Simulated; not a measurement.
# Timings for KBr2: PBE, CCSD(T) and more

KBr2 has 3 atoms, and is taken here with a charge of +1 and with spin multiplicity 1. A run at the CCSD(T)/def2-TZVPPD level (150 basis functions) took 9.5 s, on 4 threads of an Arm Neoverse V2.

Neighbour distances: Br–Br 2.29 Å, K–Br 3.41 Å. Single points, run with an electronic-structure code. Each one ran with 4 threads of an Arm Neoverse V2.

| Method | Basis | Energy (hartree) | Correlation energy (hartree) | Wall time | Notes |
| --- | --- | --- | --- | --- | --- |
| BLYP-D4 | def2-TZVPPD (150 functions) | −5748.12133 | – | 1.6 s |  |
| PBE-D4 | def2-TZVPPD (150 functions) | −5747.07715 | – | 1.3 s |  |
| B97M-V | def2-TZVPPD (150 functions) | −5746.98534 | – | 6.0 s |  |
| r²SCAN-D4 | def2-TZVPPD (150 functions) | −5747.99849 | – | 2.9 s |  |
| HF | STO-3G (49 functions) | −5682.36419 | – | 0.15 s |  |
| B3LYP-D4 | def2-TZVPPD (150 functions) | −5748.13635 | – | 2.2 s |  |
| HSE06-D4 | def2-TZVPPD (150 functions) | −5747.30151 | – | 2.3 s |  |
| ωB97M-V | def2-TZVPPD (150 functions) | −5747.75274 | – | 7.5 s |  |
| B2PLYP | def2-TZVPPD (150 functions) | −5747.15008 | – | 4.1 s | 23 frozen orbitals |
| MP2 | def2-QZVPPD (266 functions) | −5745.33474 | −1.38769 | 6.5 s | 23 frozen orbitals |
| CCSD(T) | def2-TZVPPD (150 functions) | −5744.58547 | −0.74875 | 9.5 s | 23 frozen orbitals |

With matching settings and hardware, ωB97M-V/def2-TZVPPD took about 5.8 times as long as PBE-D4/def2-TZVPPD, B2PLYP/def2-TZVPPD about 3.1 times and CCSD(T)/def2-TZVPPD about 7.3 times. No ratio to PBE-D4/def2-TZVPPD is drawn for MP2/def2-QZVPPD, since the runs differ in settings.

The CCSD(T)/def2-TZVPPD run was launched with `dft run in.yaml --threads 4 --pin off --events-out ev --progress --plain --max-ram 9574MiB`.

Each time is the wall time of a single run on a shared host, where other jobs can slow it. The times of the program are those of a development build of December 2026. Unless noted, its times include a search for a lower state from other starts. The results hold for the settings shown, and need not be converged.
